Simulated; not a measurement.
P: results and run times by method

The system is a crystal of composition P. A relaxation of cell and atoms at the r²SCAN level (4 atoms, 4×4×4 k mesh) needed 9.8 min, on 1 thread of an Intel Xeon 6975P-C (Granite Rapids). Every run below took under ten minutes.

Starting cell: 4 atoms, space group P4/nmm, edges of 9.200, 9.200 and 7.400 Å, angles of 90°, 156.58 Å³ per atom. Relaxations of cell and atoms, run with an electronic-structure code. Settings: a 4×4×4 k mesh; no spin polarisation.

Method  Basis        Relaxed volume (Å³/atom)  Gap (eV)  Wall time  Hardware
PBEsol  PAW, 420 eV  17.38                     none      5.3 min    1 thread, Arm Neoverse V2
r²SCAN  PAW, 500 eV  19.02                     none      9.8 min    1 thread, Intel Xeon 6975P-C (Granite Rapids)

No cost ratio is given, since the runs differ in hardware and settings.

The r²SCAN run was launched with:
    dft run input.yaml --threads 1 --pin off --max-ram 2560MiB --backend cpu --events-out ev --progress --plain --runs-dir out

Times are wall-clock times, each measured once on a host shared with other jobs, which makes it rough. The times of the program are those of a development build of December 2026. Results belong to these settings; their convergence is not shown here.
